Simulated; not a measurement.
# How long does CCSD(T) take for BeSi2H6?

BeSi2H6 has 9 atoms, and is taken here with a charge of +1 and with spin multiplicity 2. A run at the CCSD(T)/def2-TZVPP level (187 basis functions) took 4.4 min, on 4 threads of an Arm Neoverse V1, building on an earlier run. Every run below took under five minutes.

Neighbour distances: Be–Si 2.19 Å, Si–H 1.50 Å. Single points, computed with an electronic-structure code. Settings: unrestricted. Each one ran with 4 threads of an Arm Neoverse V1.
- PBE-D4 (def2-TZVP, 129 functions; no search from other starts; started from an earlier run): 1.4 s; energy −596.63158 hartree
- r²SCAN-D4 (def2-TZVP, 129 functions; no search from other starts; started from an earlier run): 3.5 s; energy −596.90271 hartree
- PBE0-D4 (def2-TZVP, 129 functions): 1.7 s; energy −596.69494 hartree
- CCSD(T) (def2-TZVPP, 187 functions; 10 frozen orbitals; no search from other starts; started from an earlier run): 4.4 min; energy −596.03282 hartree, correlation energy −0.37410 hartree

No ratio to PBE-D4/def2-TZVP is drawn for r²SCAN-D4/def2-TZVP, PBE0-D4/def2-TZVP or CCSD(T)/def2-TZVPP, because of different settings or a start from an earlier run.

The CCSD(T)/def2-TZVPP run was launched with `dft run in.yaml --threads 4 --pin off --events-out ev --progress --plain --max-ram 3916MiB`.

Each time is the wall time of a single run on a host shared with other jobs, which makes it rough. The program was a development build of December 2026, and later builds may differ in speed. Unless noted, its times include a search for a lower state from other starts. Results belong to these settings; their convergence is not shown here.
